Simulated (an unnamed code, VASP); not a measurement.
# CaCuI3: PBEsol and r²SCAN

The system is a crystal of composition CaCuI3. A relaxation of cell and atoms at the r²SCAN+rVV10 level (10 atoms, 4×4×4 k mesh) took 4.0 min in the unnamed code, on 4 threads of an Arm Neoverse V1.

Starting cell: 10 atoms, space group R-3, edges of 8.398 Å, angles of 53.1°, 35.08 Å³ per atom. Relaxation of cell and atoms, computed with the unnamed code. Further output: fields on a grid. Settings: plane waves to 500 eV with PAW; a 4×4×4 k mesh; no spin polarisation. r²SCAN+rVV10 took 4.0 min on 4 threads of an Arm Neoverse V1. Result: relaxed volume 35.01 Å³/atom, gap 2.72 eV.

The cell is the same as at the start above. Single point with forces, stress and fields on a grid, run with VASP 6.6.1. Settings: plane waves to 600 eV with PAW (Ca_sv, Cu, I); a 4×4×4 k mesh; no spin polarisation. PBEsol result: gap 2.39 eV, pressure 0.1 GPa, largest force 0.012 eV/Å.

The r²SCAN+rVV10 run was launched with `dft run input.yaml --threads 4 --pin off --max-ram 4608MiB --backend cpu --events-out ev --progress --plain --runs-dir out`.

Each time is the wall time of a single run on a shared host, where other jobs can slow it. The unnamed code was a development build of December 2026, and later builds may differ in speed. Gaps are read on the k mesh, which can miss the band edges. The results hold for the settings shown, and need not be converged.
